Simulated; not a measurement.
The cost of calculations on AuPH3Cl3

AuPH3Cl3 has 8 atoms, and is taken here with a charge of +1 and with spin multiplicity 2. A run at the PBE0-D4/def2-TZVP level (206 basis functions) finished in 40 s, on 4 threads of an Intel Xeon Platinum 8259CL (Cascade Lake). Every run below took under a minute.

Neighbour distances: Au–Cl 2.31 to 2.34 Å, Au–P 2.31 Å, P–H 1.41 Å. Single points, computed with an electronic-structure code. Settings: def2-TZVP (206 functions); unrestricted; no search from other starts; core potential. Hardware for each run: 4 threads of an Intel Xeon Platinum 8259CL (Cascade Lake).

Method     Energy (hartree)  Wall time  Notes
PBE-D4     −1858.60354       18 s       started from an earlier run
r²SCAN-D4  −1859.21583       39 s       started from an earlier run
PBE0-D4    −1858.67060       40 s

No ratio to PBE-D4 is drawn for r²SCAN-D4 or PBE0-D4, because of different settings or a start from an earlier run.

The PBE0-D4 run was launched with:
    dft run in.yaml --threads 4 --pin off --events-out ev --progress --plain --max-ram 8704MiB

Times are wall-clock times, each measured once on a host shared with other jobs, which makes it rough. The times of the program are those of a development build of December 2026. The results hold for the settings shown, and need not be converged.
